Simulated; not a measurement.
# The cost of calculations on C2H5GeLi

C2H5GeLi (SMILES [Li][C](=C)[GeH3]) has 9 atoms, and is taken here as neutral and with spin multiplicity 1. A run at the CCSD(T)/def2-TZVPP level (199 basis functions) took 5.0 min, on 8 threads of an Arm Neoverse N1.

Neighbour distances include: Ge–C 1.96 Å, C–C 1.29 Å, Li–C 1.87 Å, Ge–H 1.47 to 1.55 Å. The geometry need not be a minimum. Single points with forces, run with an electronic-structure code. Settings: def2-TZVPP (199 functions). Each run used 8 threads of an Arm Neoverse N1.

| Method | Energy (hartree) | Correlation energy (hartree) | HOMO–LUMO gap (eV) | Dipole (D) | Wall time | Notes |
| --- | --- | --- | --- | --- | --- | --- |
| BLYP-D4 | −2163.72234 | – | – | 6.97 | 2.0 s |  |
| PBE-D4 | −2163.24992 | – | – | 6.97 | 1.8 s |  |
| B97M-V | −2163.34367 | – | – | 7.27 | 7.0 s |  |
| r²SCAN-D4 | −2163.63527 | – | – | 7.14 | 3.5 s |  |
| PBE0-D4 | −2163.32042 | – | 4.17 | 7.02 | 2.9 s |  |
| ωB97M-V | −2163.52830 | – | – | 6.96 | 8.5 s |  |
| CCSD(T) | −2162.10939 | −0.69182 | – | – | 5.0 min | 11 frozen orbitals |

At the same numerical settings on the same kind of machine, r²SCAN-D4 took about 2.0 times as long as PBE-D4, ωB97M-V about 4.8 times and CCSD(T) about 170 times.

The CCSD(T) run was launched with `dft run in.yaml --threads 8 --pin off --events-out ev --progress --plain --max-ram 10444MiB`.

Times are wall-clock times, each measured once on a host shared with other jobs, which makes it rough. The times of the program are those of a development build of December 2026. Unless noted, its times include a search for a lower state from other starts. The results hold for the settings shown, and need not be converged.
